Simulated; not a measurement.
What PBE and CCSDT(Q) cost for C2HSi

C2HSi has 4 atoms, and is taken here as neutral and with spin multiplicity 4, which need not be its ground state. A run at the CCSDT(Q)/cc-pVTZ level (108 basis functions) took 94 s, on one NVIDIA H100 GPU and 2 threads of an AMD EPYC 7R13 (Zen 3).

Neighbour distances: Si–C 1.66 to 1.81 Å, C–H 1.08 Å. Single points, run with an electronic-structure code.

Method               Basis                    Energy (hartree)  Correlation energy (hartree)  Wall time  Hardware                                            Notes
PBE                  cc-pVDZ (51 functions)   −365.72405        –                             2.8 s      1 thread, Arm Neoverse V1                           unrestricted
B97M-V               cc-pVDZ (51 functions)   −365.90522        –                             12 s       1 thread, Arm Neoverse V1                           unrestricted
r²SCAN               cc-pVDZ (51 functions)   −365.90826        –                             7.0 s      1 thread, Arm Neoverse V1                           unrestricted
HF                   cc-pVDZ (51 functions)   −364.99644        –                             2.2 s      1 thread, Arm Neoverse V1                           unrestricted
B3LYP                cc-pVDZ (51 functions)   −365.98748        –                             4.3 s      1 thread, Arm Neoverse V1                           unrestricted
HSE06                cc-pVDZ (51 functions)   −365.74093        –                             4.5 s      1 thread, Arm Neoverse V1                           unrestricted
PBE0                 cc-pVDZ (51 functions)   −365.75117        –                             2.9 s      1 thread, Arm Neoverse V1                           unrestricted
B2PLYP               cc-pVDZ (51 functions)   −365.75641        –                             4.6 s      1 thread, Arm Neoverse V1                           7 frozen orbitals; unrestricted
MP2                  cc-pVDZ (51 functions)   −365.78719        −0.22018                      3.8 s      1 thread, Arm Neoverse V1                           7 frozen orbitals; unrestricted; scalar-relativistic; also forces
RPA@PBE              cc-pVDZ (51 functions)   −365.43551        −0.51402                      3.9 s      1 thread, Arm Neoverse V1                           7 frozen orbitals; unrestricted
FIC-NEVPT4(SD)(9,7)  6-31G (33 functions)     −365.09757        –                             2.4 s      1 thread, Arm Neoverse V1                           frozen core; restricted open-shell
CCSD(T)              cc-pVDZ (51 functions)   −365.29085        −0.29441                      13 s       1 thread, Arm Neoverse V1                           7 frozen orbitals; unrestricted
CCSDT(Q)             cc-pVDZ (51 functions)   −365.29768        −0.30123                      3.1 min    1 thread, Arm Neoverse V1                           7 frozen orbitals; unrestricted
CCSDT(Q)             cc-pVTZ (108 functions)  −365.39149        −0.36448                      94 s       1 × NVIDIA H100 + 2 threads, AMD EPYC 7R13 (Zen 3)  7 frozen orbitals; unrestricted

No ratio to PBE/cc-pVDZ is drawn for the higher levels, because of different hardware or settings or searches for a lower state. ⟨S²⟩ of the unrestricted determinant reaches 4.76, against 3.75 for a pure spin state. CCSDT(Q)/cc-pVDZ lies 6.83 millihartree below CCSD(T)/cc-pVDZ. The T1 diagnostic reaches 0.093, so coupled cluster is less dependable here than usual.

The CCSDT(Q)/cc-pVTZ run was launched with:
    dft run in.yaml --threads 2 --pin off --events-out ev --progress --plain --max-ram 24576MiB --backend cuda --devices 0, --max-vram 18GiB

Each time is the wall time of a single run on a host shared with other jobs, which makes it rough. Other jobs may have used the GPU too. The program was a development build of December 2026, and later builds may differ in speed. Unless noted, its times include a search for a lower state from other starts. The results hold for the settings shown, and need not be converged.
